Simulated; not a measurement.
CH2MgSi at 2 levels of theory: results, times and hardware

CH2MgSi (SMILES [C]1[Mg][SiH2]1) has 5 atoms, and is taken here as neutral and with spin multiplicity 1. A run at the r²SCAN-D4/def2-SVP level (60 basis functions) took 1.1 s, on 2 threads of an Arm Neoverse V1. Every run below took under ten seconds.

Neighbour distances: Mg–Si 3.06 Å, Si–C 1.77 Å, Mg–C 2.03 Å, Si–H 1.47 to 1.50 Å. Single points, computed with an electronic-structure code. Each one ran with 2 threads of an Arm Neoverse V1.

Method     Basis                    Energy (hartree)  Wall time  Notes
r²SCAN-D4  def2-SVP (60 functions)  −528.44030        1.1 s      no search from other starts
HF         STO-3G (25 functions)    −520.97759        0.08 s

No cost ratio is given, since the runs differ in settings.

The r²SCAN-D4/def2-SVP run was launched with:
    dft run input.yaml --threads 2 --pin off --max-ram 4350MiB --events-out events.jsonl --progress --plain --runs-dir runs

Each time is the wall time of a single run on a shared host, where other jobs can slow it. The program was a development build of December 2026, and later builds may differ in speed. Unless noted, its times include a search for a lower state from other starts. Results belong to these settings; their convergence is not shown here.
